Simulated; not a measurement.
# The cost of calculations on ReO

ReO (SMILES [O]=[Re+]) has 2 atoms, and is taken here with a charge of +1 and with spin multiplicity 3, which need not be its ground state. A run at the PBE0-D4/def2-SVP level (46 basis functions) finished in 4.3 s, on 2 threads of an AMD EPYC (Zen 3). Every run below took under a minute.

Neighbour distances: Re–O 1.60 Å. Single points, run with an electronic-structure code. Settings: unrestricted; core potential. Each run used 2 threads of an AMD EPYC (Zen 3).

| Method | Basis | Energy (hartree) | Wall time | Notes |
| --- | --- | --- | --- | --- |
| LDA | def2-TZVPP | −152.48173 | 7.2 s |  |
| PBE-D4 | def2-TZVPP | −153.12524 | 15 s |  |
| r²SCAN-D4 | def2-TZVPP | −153.15566 | 38 s |  |
| B3LYP-D4 | def2-TZVPP | −153.17508 | 8.4 s |  |
| PBE0-D4 | def2-SVP (46 functions) | −152.95100 | 4.3 s |  |
| ωB97M-V | def2-TZVPP | −153.03155 | 21 s |  |
| B2PLYP | def2-TZVPP | −152.98745 | 13 s | 1 frozen orbital |

No ratio to PBE-D4/def2-TZVPP is drawn for the higher levels, because of different settings or searches for a lower state. ⟨S²⟩ of the unrestricted determinant reaches 2.38, against 2.00 for a pure spin state.

The PBE0-D4/def2-SVP run was launched with `dft run input.yaml --threads 2 --pin off --max-ram 5120MiB --backend cpu --events-out ev --progress --plain --runs-dir out`.

Times are wall-clock times, each measured once on a shared host, where other jobs can slow it. The program was a development build of December 2026, and later builds may differ in speed. Unless noted, its times include a search for a lower state from other starts. The results hold for the settings shown, and need not be converged.
